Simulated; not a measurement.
# How long does CCSD(T) take for C4H4F4Se?

C4H4F4Se (SMILES FC=CC([SeH])C(F)(F)F) has 13 atoms, and is taken here as neutral and with spin multiplicity 1. A run at the CCSD(T)/def2-SVP level (164 basis functions) needed 2.2 min, on 4 threads of an Arm Neoverse V1. Every run below took under five minutes.

Neighbour distances include: C–Se 1.99 Å, C–F 1.33 to 1.34 Å, C–C 1.33 to 1.52 Å, Se–H 1.47 Å. Single points, computed with an electronic-structure code. Each one ran with 4 threads of an Arm Neoverse V1.

| Method | Basis | Energy (hartree) | Correlation energy (hartree) | Wall time | Notes |
| --- | --- | --- | --- | --- | --- |
| MP2 | def2-TZVPP (352 functions) | −2953.51596 | −1.90515 | 18 s | 17 frozen orbitals |
| CCSD(T) | def2-SVP (164 functions) | −2952.22077 | −1.57936 | 2.2 min | 17 frozen orbitals |

No cost ratio is given, since the runs differ in settings.

Another geometry was used too. Neighbour distances include: C–Se 2.01 Å, C–F 1.34 Å, C–C 1.32 to 1.51 Å, Se–H 1.45 Å. Single point, run with an electronic-structure code. Settings: def2-SVP (164 functions); no search from other starts. r²SCAN-D4 took 3.3 s on 4 threads of an Arm Neoverse V1. Result: energy −2954.76255 hartree.

The CCSD(T)/def2-SVP run was launched with `dft run input.yaml --threads 4 --pin off --max-ram 7830MiB --events-out events.jsonl --progress --plain --runs-dir runs`.

Each time is the wall time of a single run on a host shared with other jobs, which makes it rough. The program was a development build of December 2026, and later builds may differ in speed. Unless noted, its times include a search for a lower state from other starts. Results belong to these settings; their convergence is not shown here.
